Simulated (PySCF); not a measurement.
# How long does ωB97X-D take for C2H5FO2Si?

C2H5FO2Si (SMILES F[SiH]1OCCO1) has 11 atoms, and is taken here as neutral and with spin multiplicity 1. An NMR calculation at the ωB97X-D/pcSseg-2 level (293 basis functions) needed 69 s in PySCF, on 1 thread of an Intel Xeon at 2.7 GHz. Every run below took under five minutes.

Neighbour distances include: Si–F 1.61 Å, Si–O 1.66 Å, C–O 1.42 Å, C–C 1.54 Å. NMR calculation with field gradients, computed with PySCF 2.14.0 (with in-house routines). Settings: pcSseg-2 (293 functions); density fitting. ωB97X-D took 69 s on 1 thread of an Intel Xeon at 2.7 GHz. Result: mean C shielding 116.0 ppm, mean H shielding 27.24 ppm, HOMO–LUMO gap 12.57 eV.

The geometry is the same as above. Single point, run with PySCF 2.14.0 (with in-house routines). Settings: def2-TZVP (222 functions); density fitting. CAM-B3LYP took 17 s on 1 thread of an Intel Xeon at 2.7 GHz. Result: energy −619.19778 hartree, HOMO–LUMO gap 11.69 eV, dipole 2.32 D.

Times are wall-clock times, each measured once on a host shared with other jobs, which makes it rough. The results hold for the settings shown, and need not be converged.
